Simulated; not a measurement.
How long does CCSD(T) take for CH2ClSn?

CH2ClSn (SMILES [CH2]=[Sn][Cl]) has 5 atoms, and is taken here as neutral and with spin multiplicity 2. A run at the CCSD(T)/def2-SVP level (68 basis functions) finished in 13 s, on 1 thread of an Intel Xeon Platinum 8259CL (Cascade Lake). Every run below took under a minute.

Neighbour distances: Sn–Cl 2.45 Å, Sn–C 2.20 Å, C–H 1.11 Å. Single points, run with an electronic-structure code. Settings: unrestricted; core potential. Each one ran with 1 thread of an Intel Xeon Platinum 8259CL (Cascade Lake).

Method   Basis                       Energy (hartree)  Correlation energy (hartree)  Dipole (D)  Wall time  Notes
PBE0     def2-TZVPD (157 functions)  −713.62911        –                             3.37        12 s       also forces
MP2      def2-TZVPP (151 functions)  −712.54977        −0.63307                      –           17 s       10 frozen orbitals
CCSD(T)  def2-SVP (68 functions)     −712.08728        −0.38228                      –           13 s       10 frozen orbitals

No ratio to PBE0/def2-TZVPD is drawn for MP2/def2-TZVPP or CCSD(T)/def2-SVP, since the runs differ in settings.

Another geometry was used too. Neighbour distances: Sn–Cl 2.37 Å, Sn–C 2.21 Å, C–H 1.09 Å. Single point, run with an electronic-structure code. Settings: def2-SVP (68 functions); unrestricted; no search from other starts; core potential. r²SCAN-D4 took 3.3 s on 1 thread of an Intel Xeon Platinum 8259CL (Cascade Lake). Result: energy −713.64108 hartree.

The CCSD(T)/def2-SVP run was launched with:
    dft run input.yaml --threads 1 --pin off --max-ram 2610MiB --events-out events.jsonl --progress --plain --runs-dir runs

Each time is the wall time of a single run on a shared host, where other jobs can slow it. The program was a development build of December 2026, and later builds may differ in speed. Unless noted, its times include a search for a lower state from other starts. The results hold for the settings shown, and need not be converged.
